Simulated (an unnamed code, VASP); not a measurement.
GeSi3 at 2 levels of theory: results, times and hardware

The system is an interface cell of composition GeSi3. A run at the HSE06+SOC level (4 atoms, 4×4×2 k mesh) needed 16 s in the unnamed code, on one NVIDIA GB300 GPU and 8 threads of an Arm Neoverse V2.

Cell: 4 atoms, edges of 3.842, 3.842 and 5.519 Å, angles of 90°. Single point with forces, populations and analysis of states, run with the unnamed code. Settings: plane waves to 420 eV with PAW; a 4×4×2 k mesh; noncollinear spin. HSE06+SOC took 16 s on one NVIDIA GB300 GPU and 8 threads of an Arm Neoverse V2. Result: gap 0.78 eV, largest force 0.013 eV/Å.

The cell is the same as above. Single point with forces and stress, run with VASP 6.6.1. Settings: plane waves to 410 eV with PAW (Ge_d, Si); a 6×6×4 k mesh; no spin polarisation. PBEsol result: gap 0.13 eV.

Times are wall-clock times, each measured once on a host shared with other jobs, which makes it rough. Other jobs may have used the GPU too. The times of the unnamed code are those of a development build of December 2026. With spin, its times can include a search for a lower state. Gaps lie between the cell's highest filled and lowest empty level on the k mesh. The results hold for the settings shown, and need not be converged.
